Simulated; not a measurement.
# What r²SCAN and PBE0 cost for CH4KNO

CH4KNO has 8 atoms, and is taken here as neutral and with spin multiplicity 3, which need not be its ground state. A run at the PBE0/def2-TZVPD level (186 basis functions) took 42 s, on 2 threads of an Intel Xeon at 2.5 GHz (Skylake/Cascade Lake). Every run below took under a minute.

Neighbour distances include: K–O 2.34 Å, K–N 2.72 Å, K–C 2.97 Å, C–O 1.32 Å. Single point, computed with an electronic-structure code. Settings: def2-TZVPD (186 functions); unrestricted. PBE0 took 42 s on 2 threads of an Intel Xeon at 2.5 GHz (Skylake/Cascade Lake). Result: energy −770.01456 hartree.

Another geometry was used too. Neighbour distances include: K–O 2.15 Å, K–N 2.73 Å, K–C 2.82 Å, C–O 1.32 Å. Single point, run with an electronic-structure code. Settings: def2-SVP (86 functions); unrestricted; no search from other starts. r²SCAN-D4 took 6.3 s on 2 threads of an Intel Xeon at 2.5 GHz (Skylake/Cascade Lake). Result: energy −769.96060 hartree.

The PBE0/def2-TZVPD run was launched with `dft run input.yaml --threads 2 --pin off --max-ram 4350MiB --events-out events.jsonl --progress --plain --runs-dir runs`.

Each time is the wall time of a single run on a shared host, where other jobs can slow it. The times of the program are those of a development build of December 2026. Unless noted, its times include a search for a lower state from other starts. The results hold for the settings shown, and need not be converged.
